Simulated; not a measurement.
# The cost of calculations on CH9B2NSi

CH9B2NSi (SMILES BNBC[SiH3]) has 14 atoms, and is taken here as neutral and with spin multiplicity 1. A run at the CCSD(T)/def2-SVP level (119 basis functions) finished in 11 s, on 2 threads of an Intel Xeon at 2.7 GHz.

Neighbour distances include: Si–C 1.89 Å, B–N 1.41 to 1.43 Å, B–C 1.56 Å, Si–H 1.49 to 1.50 Å. Single points, run with an electronic-structure code. Hardware for each run: 2 threads of an Intel Xeon at 2.7 GHz.

| Method | Basis | Energy (hartree) | Correlation energy (hartree) | HOMO–LUMO gap (eV) | Dipole (D) | Wall time | Notes |
| --- | --- | --- | --- | --- | --- | --- | --- |
| PBE0 | def2-SVPD (176 functions) | −437.02326 | – | 7.65 | 1.68 | 5.4 s | also forces |
| MP2 | def2-TZVPP (292 functions) | −436.71561 | −0.71535 | – | – | 8.4 s | 9 frozen orbitals |
| CCSD(T) | def2-SVP (119 functions) | −436.40678 | −0.66979 | – | – | 11 s | 9 frozen orbitals |

No ratio to PBE0/def2-SVPD is drawn for MP2/def2-TZVPP or CCSD(T)/def2-SVP, since the runs differ in settings.

Another geometry was used too. Neighbour distances include: Si–C 1.91 Å, B–N 1.40 to 1.42 Å, B–C 1.56 Å, Si–H 1.47 Å. Single point, computed with an electronic-structure code. Settings: def2-SVP (119 functions); no search from other starts. r²SCAN-D4 took 1.6 s on 2 threads of an Intel Xeon at 2.7 GHz. Result: energy −437.20031 hartree.

The CCSD(T)/def2-SVP run was launched with `dft run input.yaml --threads 2 --pin off --max-ram 4350MiB --events-out events.jsonl --progress --plain --runs-dir runs`.

Each time is the wall time of a single run on a host shared with other jobs, which makes it rough. The program was a development build of December 2026, and later builds may differ in speed. Unless noted, its times include a search for a lower state from other starts. The results hold for the settings shown, and need not be converged.
